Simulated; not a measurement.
The cost of calculations on AlBSiH3

AlBSiH3 has 6 atoms, and is taken here with a charge of −1 and with spin multiplicity 1. A run at the r²SCAN-D4/def2-SVPD level (92 basis functions) needed 2.3 s, on 1 thread of an Intel Xeon Platinum 8259CL (Cascade Lake).

Neighbour distances: Al–Si 2.33 Å, Al–B 2.05 Å, B–H 1.22 Å. No bond of normal length joins AlBSiH2 and H, which come within 2.12 Å. Single points, computed with an electronic-structure code. Hardware for each run: 1 thread of an Intel Xeon Platinum 8259CL (Cascade Lake).

Method     Basis                     Energy (hartree)  Wall time  Notes
r²SCAN-D4  def2-SVPD (92 functions)  −558.20978        2.3 s      no search from other starts
HF         STO-3G (26 functions)     −550.22536        0.22 s

No cost ratio is given, since the runs differ in settings.

The r²SCAN-D4/def2-SVPD run was launched with:
    dft run input.yaml --threads 1 --pin off --max-ram 2610MiB --events-out events.jsonl --progress --plain --runs-dir runs

Each time is the wall time of a single run on a host shared with other jobs, which makes it rough. The times of the program are those of a development build of December 2026. Unless noted, its times include a search for a lower state from other starts. Results belong to these settings; their convergence is not shown here.
